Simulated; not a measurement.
# AgTlS2: results and run times by method

The system is a crystal of composition AgTlS2. A run at the r²SCAN level (8 atoms, 6×6×6 k mesh) finished in 29 s, on 2 threads of an Arm Neoverse V2. Every run below took under a minute.

Cell: 8 atoms, space group I-42d, edges of 7.200 Å, angles of 131.4°, 131.4° and 71.2°, 25.72 Å³ per atom. Single points with forces and stress, run with an electronic-structure code. Settings: a 6×6×6 k mesh; no spin polarisation. Hardware for each run: 2 threads of an Arm Neoverse V2.
- PBE (plane waves to 420 eV with PAW; also bands on a path): 18 s; gap 0.10 eV, pressure 1.6 GPa, largest force 0.171 eV/Å
- r²SCAN (plane waves to 500 eV with PAW): 29 s; gap 0.10 eV, pressure 0.0 GPa, largest force 0.001 eV/Å

No cost ratio is given, since the runs differ in settings.

The r²SCAN run was launched with `dft run input.yaml --threads 2 --pin off --max-ram 3686MiB --backend cpu --events-out ev --progress --plain --runs-dir out`.

Times are wall-clock times, each measured once on a shared host, where other jobs can slow it. The program was a development build of December 2026, and later builds may differ in speed. Gaps are read on the k mesh, which can miss the band edges. Results belong to these settings; their convergence is not shown here.
